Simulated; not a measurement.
# Timings for HfSi2: LDA, r²SCAN and more

The system is a crystal of composition HfSi2. A run at the r²SCAN level (3 atoms, 14×14×14 k mesh) took 35 s, on 2 threads of an Arm Neoverse V1.

Cell: 3 atoms, space group I4/mmm, edges of 5.085 Å, angles of 142.5°, 142.5° and 54.1°, 16.17 Å³ per atom. Single points with forces, stress and populations, computed with an electronic-structure code. Settings: a 14×14×14 k mesh; no spin polarisation. Hardware for each run: 2 threads of an Arm Neoverse V1.
- LDA (plane waves to 420 eV with PAW): 10 s; no gap, pressure −6.8 GPa, largest force 0.054 eV/Å
- PBEsol (plane waves to 420 eV with PAW): 9.3 s; no gap, pressure −3.9 GPa, largest force 0.052 eV/Å
- r²SCAN (plane waves to 500 eV with PAW; also fields on a grid): 35 s; no gap, pressure −2.1 GPa, largest force 0.039 eV/Å

No ratio to LDA is drawn for r²SCAN, since the runs differ in settings.

The r²SCAN run was launched with `dft run input.yaml --threads 2 --pin off --max-ram 2662MiB --backend cpu --events-out ev --progress --plain --runs-dir out`.

Times are wall-clock times, each measured once on a host shared with other jobs, which makes it rough. The times of the program are those of a development build of December 2026. Results belong to these settings; their convergence is not shown here.
